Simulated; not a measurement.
# The cost of calculations on Re4

Re4 has 4 atoms, and is taken here with a charge of −1 and with spin multiplicity 4, which need not be its ground state. A run at the RPA@PBE/def2-TZVPD level (172 basis functions) took 16 s, on 4 threads of an Arm Neoverse V2, building on an earlier run. Every run below took under five minutes.

Neighbour distances: Re–Re 2.29 to 3.56 Å. Single points, run with an electronic-structure code. Settings: def2-TZVPD (172 functions); unrestricted; no search from other starts; core potential; started from an earlier run. Hardware for each run: 4 threads of an Arm Neoverse V2.

| Method | Energy (hartree) | Correlation energy (hartree) | Wall time | Notes |
| --- | --- | --- | --- | --- |
| PBE-D4 | −313.35878 | – | 7.5 s |  |
| B97M-V | −313.02339 | – | 1.8 min |  |
| r²SCAN-D4 | −313.27527 | – | 60 s |  |
| CAM-B3LYP-D4 | −312.78477 | – | 82 s |  |
| PBE0-D4 | −313.03744 | – | 31 s |  |
| r²SCANh-D4 | −313.15019 | – | 67 s |  |
| PBE-QIDH | −312.41971 | – | 35 s | no frozen orbitals |
| MP2 | −311.51064 | −1.55813 | 24 s | no frozen orbitals |
| RPA@PBE | −312.06556 | −2.49237 | 16 s | no frozen orbitals |

No ratio to PBE-D4 is drawn for the higher levels, because of a start from an earlier run. The highest filled level lies above zero in at least one run, where the extra charge is then held only by the finite basis. ⟨S²⟩ of the unrestricted determinant reaches 9.94, against 3.75 for a pure spin state.

The RPA@PBE run was launched with `dft run in.yaml --threads 4 --pin off --events-out ev --progress --plain --max-ram 3916MiB`.

Each time is the wall time of a single run on a shared host, where other jobs can slow it. The program was a development build of December 2026, and later builds may differ in speed. Results belong to these settings; their convergence is not shown here.
